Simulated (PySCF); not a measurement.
# Timings for C2H4BBrCl2: OLYP and PBE0

C2H4BBrCl2 (SMILES ClB(Cl)CCBr) has 10 atoms, and is taken here as neutral and with spin multiplicity 1. A TDDFT calculation at the PBE0/def2-SVPD level (187 basis functions) needed 19 s in PySCF, on 1 thread of an Arm Neoverse V2.

Neighbour distances include: C–Br 1.95 Å, B–Cl 1.72 Å, C–C 1.52 Å, B–C 1.59 Å. TDDFT calculations with polarisability, run with PySCF 2.14.0 (with in-house routines). Settings: def2-SVPD (187 functions); density fitting. Each run used 1 thread of an Arm Neoverse V2.

| Method | Lowest singlet excitation (eV) | HOMO–LUMO gap (eV) | Wall time | Notes |
| --- | --- | --- | --- | --- |
| OLYP | 4.57 | 4.55 | 9.6 s | 1 singlet; Tamm–Dancoff; continuum solvent, acetonitrile |
| PBE0 | 5.42 | 6.39 | 19 s | 6 singlets and 2 triplets |

No cost ratio is given, since the runs differ in settings.

Times are wall-clock times, each measured once on a shared host, where other jobs can slow it. The results hold for the settings shown, and need not be converged.
